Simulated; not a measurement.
# C8H7CoO2Se: results and run times by method

C8H7CoO2Se has 19 atoms, and is taken here with a charge of −1 and with spin multiplicity 2. A run at the PBE0-D4/def2-TZVP level (445 basis functions) finished in 5.5 s, on one NVIDIA H100 GPU and 2 threads of an AMD EPYC 7R13 (Zen 3).

Neighbour distances include: C–Se 1.92 to 1.97 Å, Co–C 1.73 to 2.11 Å, C–O 1.16 Å, C–C 1.42 to 1.46 Å. Single points, computed with an electronic-structure code. Settings: unrestricted; density fitting. Each one ran with one NVIDIA H100 GPU and 2 threads of an AMD EPYC 7R13 (Zen 3).

| Method | Basis | Energy (hartree) | Wall time | Notes |
| --- | --- | --- | --- | --- |
| LDA | def2-TZVP (445 functions) | −4234.30671 | 4.9 s | no search from other starts; started from an earlier run |
| PBE-D4 | def2-TZVP (445 functions) | −4243.02153 | 7.5 s | no search from other starts; started from an earlier run |
| r²SCAN-D4 | def2-TZVP (445 functions) | −4243.85240 | 8.0 s | no search from other starts; started from an earlier run |
| HF | cc-pVTZ (509 functions) | −4238.07404 | 95 s | also forces |
| PBE0-D4 | def2-TZVP (445 functions) | −4243.04788 | 5.5 s | no search from other starts |
| ωB97M-V | def2-TZVP (445 functions) | −4243.70374 | 10 s | no search from other starts; started from an earlier run |
| ωB97X-V | def2-TZVP (445 functions) | −4243.56155 | 8.1 s | no search from other starts; started from an earlier run |

No ratio to PBE-D4/def2-TZVP is drawn for the higher levels, because of different settings or a start from an earlier run. The highest filled level lies above zero in at least one run, where the extra charge is then held only by the finite basis. ⟨S²⟩ of the unrestricted determinant reaches 2.31, against 0.75 for a pure spin state.

The PBE0-D4/def2-TZVP run was launched with `dft run in.yaml --threads 2 --pin off --events-out ev --progress --plain --max-ram 22528MiB --backend cuda --devices 0, --max-vram 18GiB`.

Times are wall-clock times, each measured once on a shared host, where other jobs can slow it. Other jobs may have used the GPU too. The program was a development build of December 2026, and later builds may differ in speed. Unless noted, its times include a search for a lower state from other starts. Results belong to these settings; their convergence is not shown here.
